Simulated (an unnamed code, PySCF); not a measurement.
# How long does CCSD(T) take for C3H4Al?

C3H4Al has 8 atoms, and is taken here with a charge of +1 and with spin multiplicity 1. A run at the CCSD(T)/def2-TZVP level (154 basis functions) took 25 s in the unnamed code, on 2 threads of an Intel Xeon at 2.5 GHz (Skylake/Cascade Lake).

Neighbour distances: Al–C 2.43 Å, C–C 1.30 to 1.33 Å, C–H 1.10 Å. Single points, run with PySCF 2.14.0 (with in-house routines). Settings: def2-TZVP (154 functions); density fitting. Each run used 1 thread of an Arm Neoverse V1.

| Method | Energy (hartree) | HOMO–LUMO gap (eV) |
| --- | --- | --- |
| BLYP-D3(BJ) | −358.85267 | 3.58 |
| PBE-D3(BJ) | −358.58593 | 3.56 |
| TPSS-D3(BJ) | −358.92110 | 3.68 |
| HF | −357.59351 | 10.05 |
| B3LYP-D3(BJ) | −358.91352 | 4.94 |
| HSE06 | −358.63401 | 4.51 |
| PBE0-D3(BJ) | −358.61359 | 5.26 |

Another geometry was used too. Neighbour distances: Al–C 2.40 Å, C–C 1.30 to 1.34 Å, C–H 1.11 Å. Single point, run with the unnamed code. Settings: def2-TZVP (154 functions). CCSD(T) (8 frozen orbitals) took 25 s on 2 threads of an Intel Xeon at 2.5 GHz (Skylake/Cascade Lake). Result: energy −358.15882 hartree, correlation energy −0.56802 hartree.

The CCSD(T) run was launched with `dft run input.yaml --threads 2 --pin off --max-ram 4350MiB --events-out events.jsonl --progress --plain --runs-dir runs`.

Each time is the wall time of a single run on a host shared with other jobs, which makes it rough. The unnamed code was a development build of December 2026, and later builds may differ in speed. Unless noted, its times include a search for a lower state from other starts. The results hold for the settings shown, and need not be converged.
